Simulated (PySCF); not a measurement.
# How long does PBE0 take for C2H5BClN?

C2H5BClN (SMILES CC#[N+][BH2-]Cl) has 10 atoms, and is taken here as neutral and with spin multiplicity 1. An NMR calculation at the PBE0/pcSseg-1 level (117 basis functions) finished in 8.7 s in PySCF, on 1 thread of an Arm Neoverse V1. Every run below took under a minute.

Neighbour distances include: B–Cl 1.86 Å, C–N 1.15 Å, C–C 1.42 Å, B–N 1.48 Å. NMR calculations, computed with PySCF 2.14.0 (with in-house routines). Settings: density fitting. Hardware for each run: 1 thread of an Arm Neoverse V1.
- PW91 (6-31++G**, 124 functions): 12 s; mean C shielding 138.6 ppm, mean H shielding 29.10 ppm, HOMO–LUMO gap 3.65 eV
- PBE0 (pcSseg-1, 117 functions; also field gradients): 8.7 s; mean C shielding 123.8 ppm, mean H shielding 29.00 ppm, HOMO–LUMO gap 5.87 eV

No ratio is drawn from the two times, since the runs differ in settings.

Each time is the wall time of a single run on a host shared with other jobs, which makes it rough. Results belong to these settings; their convergence is not shown here.
